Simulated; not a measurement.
# How long does CCSDT(Q) take for GaAsH3?

GaAsH3 has 5 atoms, and is taken here as neutral and with spin multiplicity 4, which need not be its ground state. A run at the CCSDT(Q)/cc-pVDZ level (69 basis functions) needed 41 s, on 1 thread of an Arm Neoverse V1. Every run below took under a minute.

Neighbour distances: Ga–As 2.43 Å, As–H 1.53 Å, Ga–H 1.57 Å. Single points, run with an electronic-structure code.

| Method | Basis | Energy (hartree) | Correlation energy (hartree) | Dipole (D) | Wall time | Hardware | Notes |
| --- | --- | --- | --- | --- | --- | --- | --- |
| PBE | cc-pVDZ (69 functions) | −4161.65881 | – | – | 14 s | 1 thread, Arm Neoverse V1 | unrestricted |
| B97M-V | cc-pVDZ (69 functions) | −4161.50205 | – | – | 53 s | 1 thread, Arm Neoverse V1 | unrestricted |
| r²SCAN | cc-pVDZ (69 functions) | −4162.27229 | – | 4.06 | 37 s | 1 thread, Arm Neoverse V1 | unrestricted; also forces |
| HF | cc-pVDZ (69 functions) | −4158.98305 | – | – | 8.0 s | 1 thread, Arm Neoverse V1 | unrestricted |
| B3LYP | cc-pVDZ (69 functions) | −4162.38609 | – | – | 9.5 s | 1 thread, Arm Neoverse V1 | unrestricted |
| HSE06 | cc-pVDZ (69 functions) | −4161.76786 | – | – | 11 s | 1 thread, Arm Neoverse V1 | unrestricted |
| ωB97M-V | cc-pVDZ (69 functions) | −4162.04784 | – | 4.34 | 28 s | 1 thread, Arm Neoverse V1 | unrestricted; also forces |
| B2PLYP | cc-pVDZ (69 functions) | −4161.44170 | – | – | 8.0 s | 1 thread, Arm Neoverse V1 | 28 frozen orbitals; unrestricted |
| RPA@PBE | cc-pVDZ (69 functions) | −4159.26136 | −0.32145 | – | 21 s | 1 thread, Arm Neoverse V1 | 28 frozen orbitals; unrestricted |
| SC-NEVPT2(9,7) | 6-31G (64 functions) | −4158.43001 | – | – | 8.5 s | 1 thread, Arm Neoverse V1 | frozen core; restricted open-shell |
| CCSD(T) | cc-pVDZ (69 functions) | −4159.17108 | −0.18803 | – | 17 s | 1 thread, Arm Neoverse V1 | 28 frozen orbitals; unrestricted; also forces |
| CCSD(T) | cc-pVTZ (128 functions) | −4159.35639 | −0.22576 | – | 21 s | 1 × NVIDIA H100 + 2 threads, AMD EPYC 7R13 (Zen 3) | 28 frozen orbitals; unrestricted; also forces |
| CCSDT(Q) | cc-pVDZ (69 functions) | −4159.17245 | −0.18939 | – | 41 s | 1 thread, Arm Neoverse V1 | 28 frozen orbitals; unrestricted |

No ratio to PBE/cc-pVDZ is drawn for the higher levels, because of different hardware or settings or searches for a lower state. CCSDT(Q)/cc-pVDZ lies 1.37 millihartree below CCSD(T)/cc-pVDZ.

The CCSDT(Q)/cc-pVDZ run was launched with `dft run in.yaml --threads 1 --pin off --events-out ev --progress --plain --max-ram 2393MiB`.

Each time is the wall time of a single run on a shared host, where other jobs can slow it. Other jobs may have used the GPU too. The times of the program are those of a development build of December 2026. Unless noted, its times include a search for a lower state from other starts. Results belong to these settings; their convergence is not shown here.
